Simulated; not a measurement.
# GaGeNH2F2 at 2 levels of theory: results, times and hardware

GaGeNH2F2 (SMILES [NH2][Ga+][Ge-]([F])[F]) has 7 atoms, and is taken here as neutral and with spin multiplicity 1. A run at the r²SCAN-D4/def2-SVP level (116 basis functions) took 1.9 s, on 2 threads of an Intel Xeon Platinum 8259CL (Cascade Lake). Every run below took under ten seconds.

Neighbour distances: Ga–Ge 2.85 Å, Ge–F 1.84 to 1.85 Å, Ga–N 1.87 Å, N–H 1.01 to 1.02 Å. Single points, run with an electronic-structure code. Hardware for each run: 2 threads of an Intel Xeon Platinum 8259CL (Cascade Lake).

| Method | Basis | Energy (hartree) | HOMO–LUMO gap (eV) | Wall time | Notes |
| --- | --- | --- | --- | --- | --- |
| r²SCAN-D4 | def2-SVP (116 functions) | −4256.75396 | 3.80 | 1.9 s | no search from other starts |
| HF | STO-3G (53 functions) | −4203.55315 | – | 2.5 s |  |

No cost ratio is given, since the runs differ in settings.

The r²SCAN-D4/def2-SVP run was launched with `dft run input.yaml --threads 2 --pin off --max-ram 4350MiB --events-out events.jsonl --progress --plain --runs-dir runs`.

Times are wall-clock times, each measured once on a shared host, where other jobs can slow it. The program was a development build of December 2026, and later builds may differ in speed. Unless noted, its times include a search for a lower state from other starts. Results belong to these settings; their convergence is not shown here.
